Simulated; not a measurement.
Timings for Si2N2H6Cl2: PBE, CCSD(T) and more

Si2N2H6Cl2 (SMILES N[SiH](Cl)[SiH](N)Cl) has 12 atoms, and is taken here as neutral and with spin multiplicity 1. A run at the CCSD(T)/def2-TZVPP level (314 basis functions) finished in 15 s, on one NVIDIA H100 GPU and 2 threads of an AMD EPYC 7R13 (Zen 3). Every run below took under a minute.

Neighbour distances include: Si–Cl 2.09 Å, Si–Si 2.33 Å, Si–N 1.70 Å, Si–H 1.48 Å. Single points, computed with an electronic-structure code. Each one ran with one NVIDIA H100 GPU and 2 threads of an AMD EPYC 7R13 (Zen 3).

Method     Basis                       Energy (hartree)  Correlation energy (hartree)  HOMO–LUMO gap (eV)  Dipole (D)  Wall time  Notes
PBE-D4     def2-TZVPP (314 functions)  −1611.97848       –                             5.33                0.48        5.0 s      also forces
r²SCAN-D4  def2-TZVPP (314 functions)  −1612.61046       –                             5.88                0.52        6.0 s      also forces
B3LYP-D4   def2-TZVPP (314 functions)  −1612.87243       –                             7.08                0.59        6.5 s      also forces
PBE0-D4    def2-TZVPP (314 functions)  −1612.11766       –                             7.46                –           5.5 s
ωB97X-V    def2-TZVPP (314 functions)  −1612.51799       –                             11.83               –           8.5 s
B2PLYP     def2-TZVPP (314 functions)  −1612.19064       –                             –                   –           7.0 s      22 frozen orbitals
MP2        def2-QZVPP (574 functions)  −1610.72421       −1.13504                      –                   –           8.5 s      22 frozen orbitals
CCSD(T)    def2-TZVPP (314 functions)  −1610.69623       −1.15638                      –                   –           15 s       22 frozen orbitals

No ratio to PBE-D4/def2-TZVPP is drawn for the higher levels, because of different settings or a GPU on a shared host.

The CCSD(T)/def2-TZVPP run was launched with:
    dft run in.yaml --threads 2 --pin off --events-out ev --progress --plain --max-ram 32768MiB --backend cuda --devices 0, --max-vram 18GiB

Times are wall-clock times, each measured once on a shared host, where other jobs can slow it. Other jobs may have used the GPU too. The times of the program are those of a development build of December 2026. Unless noted, its times include a search for a lower state from other starts. Results belong to these settings; their convergence is not shown here.
